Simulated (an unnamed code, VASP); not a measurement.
# Hf16CuO32: results and run times by method

The system is a supercell of composition Hf16CuO32. A run at the HSE06 level (49 atoms, 1×1×1 k mesh) needed 65 s in the unnamed code, on one NVIDIA H100 GPU and 4 threads of an AMD EPYC 7R13 (Zen 3).

Cell: 49 atoms, edges of 8.930 Å, angles of 107.3°, 110.8° and 110.3°, 11.17 Å³ per atom. Single points with forces, computed with the unnamed code. Settings: spin-polarised; total moment held. Each one ran with one NVIDIA H100 GPU and 4 threads of an AMD EPYC 7R13 (Zen 3).

| Method | Basis | k mesh | Gap (eV) | Largest force (eV/Å) | Net moment (μB) | Wall time |
| --- | --- | --- | --- | --- | --- | --- |
| PBE | PAW, 420 eV | 1×1×1 shifted | 0.43 | 0.248 | 1.00 | 15 s |
| r²SCAN | PAW, 500 eV | 1×1×1 | 0.78 | 0.202 | 1.00 | 20 s |
| HSE06 | PAW, 420 eV | 1×1×1 | 1.43 | 0.175 | 1.00 | 65 s |

No ratio to PBE is drawn for r²SCAN or HSE06, since the runs differ in settings. At one k point in this cell, the results of HSE06 may be off.

Cell: 49 atoms, edges of 8.930 Å, angles of 107.3°, 110.8° and 110.3°, 11.17 Å³ per atom. Its atoms' positions may differ from those above. Single points with forces, stress and populations, computed with VASP 6.6.1. Settings: a 1×1×1 k mesh; spin-polarised; total moment held.

| Method | Basis | Pressure (GPa) | Largest force (eV/Å) | Net moment (μB) | Notes |
| --- | --- | --- | --- | --- | --- |
| PBE | PAW (Cu, Hf_pv, O), 520 eV | 0.5 | 0.100 | 1.00 |  |
| r²SCAN | PAW (Cu, Hf_pv, O), 580 eV | −5.7 | 0.189 | 1.00 |  |
| HSE06 | PAW (Cu, Hf_pv, O), 520 eV | −7.0 | 0.260 | 1.00 | PRECFOCK = Fast; also fields on a grid |

Each step of the HSE06 (VASP) run was launched with `mpirun -np 4 vasp_gam > vasp.out`.

Times are wall-clock times, each measured once on a host shared with other jobs, which makes it rough. Other jobs may have used the GPU too. The times of the unnamed code are those of a development build of December 2026. With spin, its times can include a search for a lower state. Gaps lie between the cell's highest filled and lowest empty level on the k mesh. The 1×1×1 mesh is coarse, and a denser one would cost more. Results belong to these settings; their convergence is not shown here.
